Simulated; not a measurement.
# GaSiH3O4F2: results and run times by method

GaSiH3O4F2 (SMILES [OH][Ga]([F])[O][Si](O)(O)F) has 11 atoms, and is taken here as neutral and with spin multiplicity 1. A run at the CCSD(T)/def2-SVP level (149 basis functions) needed 1.7 min, on 2 threads of an Arm Neoverse V2. Every run below took under five minutes.

Neighbour distances include: Ga–F 1.73 Å, Ga–O 1.76 to 1.78 Å, Si–F 1.63 Å, Si–O 1.63 to 1.64 Å. Single points, computed with an electronic-structure code. Each run used 2 threads of an Arm Neoverse V2.
- MP2 (def2-TZVPP, 318 functions; 20 frozen orbitals): 16 s; energy −2714.65207 hartree, correlation energy −1.78418 hartree
- CCSD(T) (def2-SVP, 149 functions; 20 frozen orbitals): 1.7 min; energy −2713.29670 hartree, correlation energy −1.44458 hartree

No ratio is drawn from the two times, since the runs differ in settings.

The CCSD(T)/def2-SVP run was launched with `dft run input.yaml --threads 2 --pin off --max-ram 6090MiB --events-out events.jsonl --progress --plain --runs-dir runs`.

Each time is the wall time of a single run on a shared host, where other jobs can slow it. The program was a development build of December 2026, and later builds may differ in speed. Unless noted, its times include a search for a lower state from other starts. The results hold for the settings shown, and need not be converged.
